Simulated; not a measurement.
# The cost of calculations on SiN2H3Cl

SiN2H3Cl (SMILES N#N.[SiH3]Cl) has 7 atoms, and is taken here as neutral and with spin multiplicity 1. A run at the CCSD(T)/def2-TZVPPD level (224 basis functions) took 48 s, on 4 threads of an Arm Neoverse V2.

Neighbour distances: Si–Cl 2.06 Å, N–N 1.09 Å, Si–H 1.48 Å. No bond of normal length joins N2 and SiH3Cl, which come within 3.38 Å. Single points, run with an electronic-structure code. Hardware for each run: 4 threads of an Arm Neoverse V2.

| Method | Basis | Energy (hartree) | Correlation energy (hartree) | HOMO–LUMO gap (eV) | Wall time | Notes |
| --- | --- | --- | --- | --- | --- | --- |
| PBE-D4 | def2-TZVPPD (224 functions) | −860.66664 | – | – | 1.2 s |  |
| revPBE-D4 | def2-TZVPPD (224 functions) | −860.97023 | – | – | 1.3 s |  |
| B97M-V | def2-TZVPPD (224 functions) | −860.91967 | – | – | 5.5 s |  |
| r²SCAN-D4 | def2-TZVPPD (224 functions) | −861.01235 | – | – | 2.6 s |  |
| HF | STO-3G (31 functions) | −849.46660 | – | – | 0.10 s |  |
| HSE06-D4 | def2-TZVPPD (224 functions) | −860.71083 | – | – | 1.9 s |  |
| PBE0-D4 | def2-TZVPPD (224 functions) | −860.73095 | – | 8.47 | 1.9 s |  |
| ωB97M-V | def2-TZVPPD (224 functions) | −861.05754 | – | – | 4.9 s |  |
| B2PLYP | def2-TZVPPD (224 functions) | −860.80927 | – | – | 3.3 s | 12 frozen orbitals |
| MP2 | def2-QZVPPD (380 functions) | −860.01283 | −0.74886 | – | 9.0 s | 12 frozen orbitals |
| CCSD(T) | def2-TZVPPD (224 functions) | −860.00255 | −0.76433 | – | 48 s | 12 frozen orbitals |

With matching settings and hardware, ωB97M-V/def2-TZVPPD took about 3.9 times as long as PBE-D4/def2-TZVPPD, B2PLYP/def2-TZVPPD about 2.6 times and CCSD(T)/def2-TZVPPD about 38 times. No ratio to PBE-D4/def2-TZVPPD is drawn for MP2/def2-QZVPPD, since the runs differ in settings.

The CCSD(T)/def2-TZVPPD run was launched with `dft run in.yaml --threads 4 --pin off --events-out ev --progress --plain --max-ram 9574MiB`.

Each time is the wall time of a single run on a host shared with other jobs, which makes it rough. The program was a development build of December 2026, and later builds may differ in speed. Unless noted, its times include a search for a lower state from other starts. The results hold for the settings shown, and need not be converged.
